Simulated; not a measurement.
# CH6NNaOSi at 2 levels of theory: results, times and hardware

CH6NNaOSi has 11 atoms, and is taken here as neutral and with spin multiplicity 1. A run at the r²SCAN-D4/def2-SVP level (105 basis functions) finished in 2.5 s, on 2 threads of an Arm Neoverse V1.

Neighbour distances include: Na–Si 2.80 Å, Si–O 1.69 Å, Si–N 1.66 Å, Na–O 2.16 Å. Single points, run with an electronic-structure code. Each run used 2 threads of an Arm Neoverse V1.

| Method | Basis | Energy (hartree) | Wall time | Notes |
| --- | --- | --- | --- | --- |
| r²SCAN-D4 | def2-SVP (105 functions) | −623.11136 | 2.5 s | no search from other starts |
| HF | STO-3G (39 functions) | −613.97101 | 0.18 s |  |

No cost ratio is given, since the runs differ in settings.

The r²SCAN-D4/def2-SVP run was launched with `dft run input.yaml --threads 2 --pin off --max-ram 4350MiB --events-out events.jsonl --progress --plain --runs-dir runs`.

Times are wall-clock times, each measured once on a shared host, where other jobs can slow it. The program was a development build of December 2026, and later builds may differ in speed. Unless noted, its times include a search for a lower state from other starts. The results hold for the settings shown, and need not be converged.
